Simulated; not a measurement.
# Timings for VH4: PBE, RPA@PBE and more

VH4 has 5 atoms, and is taken here with a charge of +1 and with spin multiplicity 5, which need not be its ground state. A run at the RPA@PBE/def2-SVP level (51 basis functions) took 22 s, on 1 thread of an Arm Neoverse V2. Every run below took under five minutes.

Neighbour distances: V–H 1.72 Å. Single points, run with an electronic-structure code. Settings: def2-SVP (51 functions); unrestricted. Each one ran with 1 thread of an Arm Neoverse V2.

| Method | Energy (hartree) | Correlation energy (hartree) | Wall time | Notes |
| --- | --- | --- | --- | --- |
| PBE | −945.44718 | – | 22 s |  |
| r²SCAN | −945.65066 | – | 1.7 min |  |
| HF | −944.54780 | – | 6.0 s |  |
| B3LYP | −945.70198 | – | 36 s |  |
| PBE0 | −945.45464 | – | 22 s |  |
| ωB97M-V | −945.57269 | – | 42 s |  |
| B2PLYP | −945.38045 | – | 20 s | 9 frozen orbitals |
| RPA@PBE | −944.80209 | −0.36750 | 22 s | 9 frozen orbitals |

No ratio to PBE is drawn for the higher levels, because of searches for a lower state. ⟨S²⟩ of the unrestricted determinant reaches 6.62, against 6.00 for a pure spin state.

The RPA@PBE run was launched with `dft run in.yaml --threads 1 --pin off --events-out ev --progress --plain --max-ram 2393MiB`.

Times are wall-clock times, each measured once on a shared host, where other jobs can slow it. The times of the program are those of a development build of December 2026. Unless noted, its times include a search for a lower state from other starts. Results belong to these settings; their convergence is not shown here.
